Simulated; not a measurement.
# What PBE and r²SCAN cost for GaSi23HO48

The system is a supercell of composition GaSi23HO48 with a charge of +1 per cell. A run at the r²SCAN level (73 atoms, 1×1×1 k mesh) took 13 s, on one NVIDIA H100 GPU and 4 threads of an AMD EPYC 7R13 (Zen 3).

Cell: 73 atoms, edges of 10.042, 10.042 and 11.019 Å, angles of 90°, 90° and 120°, 13.18 Å³ per atom. Single points with forces, computed with an electronic-structure code. Settings: a 1×1×1 k mesh; spin-polarised; total moment held. Each one ran with one NVIDIA H100 GPU and 4 threads of an AMD EPYC 7R13 (Zen 3).
- PBE (plane waves to 420 eV with PAW (an earlier set); started from an earlier run): 6.3 s; gap 0.04 eV, largest force 0.034 eV/Å, net moment 1.00 μB
- r²SCAN (plane waves to 500 eV with PAW (an earlier set)): 13 s; gap 0.07 eV, largest force 0.356 eV/Å, net moment 1.00 μB

No cost ratio is given, since the runs differ in settings.

Times are wall-clock times, each measured once on a host shared with other jobs, which makes it rough. Other jobs may have used the GPU too. The program was a development build of December 2026, and later builds may differ in speed. With spin, its times can include a search for a lower state. Gaps lie between the cell's highest filled and lowest empty level on the k mesh. The 1×1×1 mesh is coarse, and a denser one would cost more. Results belong to these settings; their convergence is not shown here.
